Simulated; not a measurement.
# The cost of calculations on C3H6Al2

C3H6Al2 (SMILES [CH3][AlH][C]#[C][AlH2]) has 11 atoms, and is taken here as neutral and with spin multiplicity 1. A run at the CCSD(T)/def2-SVP level (108 basis functions) took 6.9 s, on 2 threads of an Arm Neoverse V2.

Neighbour distances: Al–C 1.91 to 1.95 Å, C–C 1.24 Å, Al–H 1.58 Å, C–H 1.10 Å. Single points, run with an electronic-structure code. Each one ran with 2 threads of an Arm Neoverse V2.
- PBE0 (def2-TZVPD, 251 functions; also forces): 11 s; energy −602.40707 hartree, HOMO–LUMO gap 5.96 eV, dipole 0.85 D
- MP2 (def2-TZVPP, 261 functions; 13 frozen orbitals): 6.6 s; energy −601.58389 hartree, correlation energy −0.62711 hartree
- CCSD(T) (def2-SVP, 108 functions; 13 frozen orbitals): 6.9 s; energy −601.24092 hartree, correlation energy −0.58397 hartree

No ratio to PBE0/def2-TZVPD is drawn for MP2/def2-TZVPP or CCSD(T)/def2-SVP, since the runs differ in settings.

Another geometry was used too. Neighbour distances: Al–C 1.95 to 1.99 Å, C–C 1.23 Å, Al–H 1.55 Å, C–H 1.10 Å. Single point, run with an electronic-structure code. Settings: def2-SVP (108 functions); no search from other starts. r²SCAN-D4 took 2.1 s on 2 threads of an Arm Neoverse V2. Result: energy −602.35630 hartree.

The CCSD(T)/def2-SVP run was launched with `dft run input.yaml --threads 2 --pin off --max-ram 4350MiB --events-out events.jsonl --progress --plain --runs-dir runs`.

Each time is the wall time of a single run on a shared host, where other jobs can slow it. The times of the program are those of a development build of December 2026. Unless noted, its times include a search for a lower state from other starts. The results hold for the settings shown, and need not be converged.
